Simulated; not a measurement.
# The cost of calculations on C2H5BrSi

C2H5BrSi (SMILES C=C[SiH2]Br) has 9 atoms, and is taken here as neutral and with spin multiplicity 3, which need not be its ground state. A run at the PBE0/def2-TZVPD level (219 basis functions) finished in 14 s, on 2 threads of an Arm Neoverse V1. Every run below took under a minute.

Neighbour distances include: Si–Br 2.25 Å, Si–C 1.87 Å, C–C 1.35 Å, Si–H 1.50 Å. Single point, run with an electronic-structure code. Settings: def2-TZVPD (219 functions); unrestricted. PBE0 took 14 s on 2 threads of an Arm Neoverse V1. Result: energy −2942.26312 hartree.

Another geometry was used too. Neighbour distances include: Si–Br 2.22 Å, Si–C 1.87 Å, C–C 1.32 Å, Si–H 1.46 Å. Single point, computed with an electronic-structure code. Settings: def2-SVP (103 functions); unrestricted; no search from other starts. r²SCAN-D4 took 3.6 s on 2 threads of an Arm Neoverse V1. Result: energy −2942.18864 hartree.

The PBE0/def2-TZVPD run was launched with `dft run input.yaml --threads 2 --pin off --max-ram 4350MiB --events-out events.jsonl --progress --plain --runs-dir runs`.

Times are wall-clock times, each measured once on a host shared with other jobs, which makes it rough. The program was a development build of December 2026, and later builds may differ in speed. Unless noted, its times include a search for a lower state from other starts. Results belong to these settings; their convergence is not shown here.
